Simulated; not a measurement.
What PBE and CCSD(T) cost for Nb2O6

Nb2O6 has 8 atoms, and is taken here as neutral and with spin multiplicity 1. A run at the CCSD(T)/def2-SVP level (146 basis functions) finished in 28 s, on 4 threads of an Intel Xeon 6975P-C (Granite Rapids), building on an earlier run. Every run below took under a minute.

Neighbour distances: Nb–Nb 2.63 Å, Nb–O 1.90 to 1.98 Å, O–O 1.46 to 1.49 Å. Single points, computed with an electronic-structure code. Settings: no search from other starts; core potential; started from an earlier run. Each run used 4 threads of an Intel Xeon 6975P-C (Granite Rapids).

Method        Basis                      Energy (hartree)  Correlation energy (hartree)  HOMO–LUMO gap (eV)  Dipole (D)  Wall time  Notes
PBE-D4        def2-TZVP (266 functions)  −565.24416        –                             1.68                5.08        2.5 s      also forces
r²SCAN-D4     def2-TZVP (266 functions)  −565.46644        –                             1.93                –           3.5 s
HF            def2-TZVP (266 functions)  −562.06568        –                             7.98                –           2.5 s
CAM-B3LYP-D4  def2-TZVP (266 functions)  −565.34299        –                             5.26                –           4.0 s
HSE06-D4      def2-TZVP (266 functions)  −565.06585        –                             2.55                –           3.6 s
PBE0-D4       def2-TZVP (266 functions)  −565.08472        –                             3.29                –           4.1 s
MP2           def2-TZVP (266 functions)  −564.34626        −2.28057                      –                   –           5.5 s      6 frozen orbitals
CCSD(T)       def2-SVP (146 functions)   −563.31109        −1.85554                      –                   –           28 s       6 frozen orbitals

No ratio to PBE-D4/def2-TZVP is drawn for the higher levels, since the runs differ in settings.

The CCSD(T)/def2-SVP run was launched with:
    dft run in.yaml --threads 4 --pin off --events-out ev --progress --plain --max-ram 4787MiB

Times are wall-clock times, each measured once on a shared host, where other jobs can slow it. The times of the program are those of a development build of December 2026. The results hold for the settings shown, and need not be converged.
